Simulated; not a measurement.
# What HF and r²SCAN cost for GeSiH5O2Cl

GeSiH5O2Cl (SMILES O[SiH](O)[GeH2][Cl]) has 10 atoms, and is taken here as neutral and with spin multiplicity 1. A run at the r²SCAN-D4/def2-SVP level (121 basis functions) needed 3.3 s, on 2 threads of an AMD EPYC 7R43 (Zen 3).

Neighbour distances include: Ge–Cl 2.11 Å, Ge–Si 2.34 Å, Si–O 1.61 to 1.63 Å, Ge–H 1.52 to 1.54 Å. Single points, run with an electronic-structure code. Each one ran with 2 threads of an AMD EPYC 7R43 (Zen 3).
- r²SCAN-D4 (def2-SVP, 121 functions; no search from other starts): 3.3 s; energy −2979.52203 hartree, HOMO–LUMO gap 5.81 eV
- HF (STO-3G, 51 functions): 0.49 s; energy −2942.63280 hartree

No ratio is drawn from the two times, since the runs differ in settings.

The r²SCAN-D4/def2-SVP run was launched with `dft run input.yaml --threads 2 --pin off --max-ram 4350MiB --events-out events.jsonl --progress --plain --runs-dir runs`.

Each time is the wall time of a single run on a shared host, where other jobs can slow it. The times of the program are those of a development build of December 2026. Unless noted, its times include a search for a lower state from other starts. The results hold for the settings shown, and need not be converged.
